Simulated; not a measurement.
How long does PBE0 take for Na5H4?

Na5H4 has 9 atoms, and is taken here with a charge of +1 and with spin multiplicity 3, which need not be its ground state. A run at the PBE0-D4/def2-TZVP level (184 basis functions) finished in 9.0 s, on 4 threads of an Intel Xeon 6975P-C (Granite Rapids). Every run below took under ten seconds.

Neighbour distances: Na–Na 3.06 Å, Na–H 2.11 to 2.30 Å. Single points, run with an electronic-structure code. Settings: def2-TZVP (184 functions); unrestricted; no search from other starts. Each one ran with 4 threads of an Intel Xeon 6975P-C (Granite Rapids).

Method     Energy (hartree)  Wall time  Notes
PBE-D4     −813.00501        6.5 s      started from an earlier run
r²SCAN-D4  −813.43889        6.0 s      started from an earlier run
PBE0-D4    −813.06799        9.0 s

No ratio to PBE-D4 is drawn for r²SCAN-D4 or PBE0-D4, because of different settings or a start from an earlier run.

The PBE0-D4 run was launched with:
    dft run in.yaml --threads 4 --pin off --events-out ev --progress --plain --max-ram 3916MiB

Times are wall-clock times, each measured once on a shared host, where other jobs can slow it. The program was a development build of December 2026, and later builds may differ in speed. The results hold for the settings shown, and need not be converged.
